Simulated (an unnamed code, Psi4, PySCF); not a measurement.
MoF6: results and run times by method

MoF6 (SMILES [F][Mo]([F])([F])([F])([F])[F]) has 7 atoms, and is taken here as neutral and with spin multiplicity 3, which need not be its ground state. A run at the MP3/def2-SVP level (115 basis functions) needed 50 s in Psi4, on 1 thread of an Intel Xeon 6975P-C (Granite Rapids).

Neighbour distances: Mo–F 1.82 Å. Single points, computed with Psi4 1.11. Settings: def2-SVP (115 functions); unrestricted; core potential.

Method      Energy (hartree)  Correlation energy (hartree)  Wall time  Hardware                                               Notes
PBE         −666.34621        –                             2.9 min    1 thread, Intel Xeon Platinum 8259CL (Cascade Lake)    also forces
M06-L       −666.80656        –                             3.1 min    1 thread, Intel Xeon Platinum 8488C (Sapphire Rapids)
r²SCAN      −666.64984        –                             3.6 min    1 thread, Intel Xeon Platinum 8488C (Sapphire Rapids)  also forces
HF          −663.57563        –                             15 s       1 thread, Intel Xeon Platinum 8259CL (Cascade Lake)
ωB97M-V     −666.55306        –                             15 min     1 thread, Intel Xeon 6975P-C (Granite Rapids)
ωB97X-V     −666.55108        –                             9.8 min    1 thread, Intel Xeon Platinum 8488C (Sapphire Rapids)
DSD-PBEP86  −665.58512        –                             97 s       1 thread, Intel Xeon 6975P-C (Granite Rapids)          6 frozen orbitals; density fitting for correlation
MP3         −664.99671        −1.42108                      50 s       1 thread, Intel Xeon 6975P-C (Granite Rapids)          6 frozen orbitals

With matching settings and hardware, ωB97X-V took about 3.2 times as long as M06-L. No ratio to M06-L is drawn for ωB97M-V, DSD-PBEP86 or MP3, since the runs differ in hardware and settings.

The geometry is the same as above. Single points, run with the unnamed code. Settings: def2-SVP (115 functions); unrestricted; core potential. Each one ran with 1 thread of an Arm Neoverse V1.

Method  Energy (hartree)  Correlation energy (hartree)  Notes
PBE     −666.34623        –
r²SCAN  −666.65290        –
HF      −663.61356        –
PBE0    −666.23787        –
MP2     −665.06432        −1.45075                      6 frozen orbitals

No ratio to PBE is drawn for r²SCAN, PBE0 or MP2, because of searches for a lower state.

Another geometry was used too. Neighbour distances: Mo–F 1.74 Å. Single points, computed with PySCF 2.14.0. Settings: def2-SVP (115 functions); unrestricted; core potential.

Method  Energy (hartree)  Notes
revPBE  −666.62284
r²SCAN  −666.57227
PBE0    −666.16419
B2PLYP  −666.15583        6 frozen orbitals

The MP3 run was launched with:
    psi4 --qcschema job.json -n 1 --memory 2200MB

Each time is the wall time of a single run on a host shared with other jobs, which makes it rough. The unnamed code was a development build of December 2026. Results belong to these settings; their convergence is not shown here.
